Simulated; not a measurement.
# GeSi2SbH5: results and run times by method

GeSi2SbH5 (SMILES [SiH2]1[GeH]2[SiH2][Sb]12) has 9 atoms, and is taken here as neutral and with spin multiplicity 1. A run at the CCSD(T)/def2-SVP level (119 basis functions) took 21 s, on 2 threads of an AMD EPYC 7R43 (Zen 3). Every run below took under a minute.

Neighbour distances include: Ge–Sb 2.87 Å, Si–Sb 2.55 Å, Ge–Si 2.36 Å, Ge–H 1.54 Å. Single points, run with an electronic-structure code. Settings: core potential. Each run used 2 threads of an AMD EPYC 7R43 (Zen 3).

| Method | Basis | Energy (hartree) | Correlation energy (hartree) | HOMO–LUMO gap (eV) | Dipole (D) | Wall time | Notes |
| --- | --- | --- | --- | --- | --- | --- | --- |
| PBE0 | def2-TZVPD (241 functions) | −2898.78919 | – | 4.31 | 0.53 | 21 s | also forces |
| MP2 | def2-TZVPP (252 functions) | −2896.27420 | −0.85280 | – | – | 13 s | 23 frozen orbitals |
| CCSD(T) | def2-SVP (119 functions) | −2895.55051 | −0.60604 | – | – | 21 s | 23 frozen orbitals |

No ratio to PBE0/def2-TZVPD is drawn for MP2/def2-TZVPP or CCSD(T)/def2-SVP, since the runs differ in settings.

The CCSD(T)/def2-SVP run was launched with `dft run input.yaml --threads 2 --pin off --max-ram 4350MiB --events-out events.jsonl --progress --plain --runs-dir runs`.

Times are wall-clock times, each measured once on a shared host, where other jobs can slow it. The program was a development build of December 2026, and later builds may differ in speed. Unless noted, its times include a search for a lower state from other starts. The results hold for the settings shown, and need not be converged.
